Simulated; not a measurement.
# The cost of calculations on In2Br4Cl2

In2Br4Cl2 has 8 atoms, and is taken here as neutral and with spin multiplicity 3, which need not be its ground state. A run at the PBE0-D4/def2-TZVP level (366 basis functions) finished in 11 s, on one NVIDIA H100 GPU and 2 threads of an AMD EPYC 7R13 (Zen 3). Every run below took under a minute.

Neighbour distances: In–Br 2.46 Å, In–Cl 2.54 Å. Single points, run with an electronic-structure code. Settings: def2-TZVP (366 functions); unrestricted; no search from other starts; core potential. Hardware for each run: one NVIDIA H100 GPU and 2 threads of an AMD EPYC 7R13 (Zen 3).
- PBE-D4 (started from an earlier run): 16 s; energy −11595.65614 hartree
- r²SCAN-D4 (started from an earlier run): 13 s; energy −11597.58407 hartree
- PBE0-D4: 11 s; energy −11596.06312 hartree

No ratio to PBE-D4 is drawn for r²SCAN-D4 or PBE0-D4, because of different settings or a start from an earlier run.

The PBE0-D4 run was launched with `dft run in.yaml --threads 2 --pin off --events-out ev --progress --plain --max-ram 32768MiB --backend cuda --devices 0, --max-vram 18GiB`.

Times are wall-clock times, each measured once on a host shared with other jobs, which makes it rough. Other jobs may have used the GPU too. The times of the program are those of a development build of December 2026. Results belong to these settings; their convergence is not shown here.
